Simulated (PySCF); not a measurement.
# C5H9BF2OSi at 2 levels of theory: results, times and hardware

C5H9BF2OSi has 19 atoms, and is taken here as neutral and with spin multiplicity 1. An NMR calculation at the PBE0/pcSseg-1 level (222 basis functions) needed 1.9 min in PySCF, on 1 thread of an Intel Xeon at 2.5 GHz. Every run below took under five minutes.

Neighbour distances include: Si–O 1.67 Å, B–F 1.32 Å, C–O 1.37 Å, C–C 1.53 to 1.86 Å. NMR calculations, run with PySCF 2.14.0 (with in-house routines). Settings: pcSseg-1 (222 functions); density fitting. Hardware for each run: 1 thread of an Intel Xeon at 2.5 GHz.

| Method | Mean C shielding (ppm) | Mean H shielding (ppm) | HOMO–LUMO gap (eV) | Wall time | Notes |
| --- | --- | --- | --- | --- | --- |
| KT3 | 133.2 | 28.44 | 5.74 | 2.7 min |  |
| PBE0 | 135.5 | 28.42 | 8.04 | 1.9 min | also field gradients |

No ratio is drawn from the two times, since the runs differ in settings.

Each time is the wall time of a single run on a shared host, where other jobs can slow it. The results hold for the settings shown, and need not be converged.
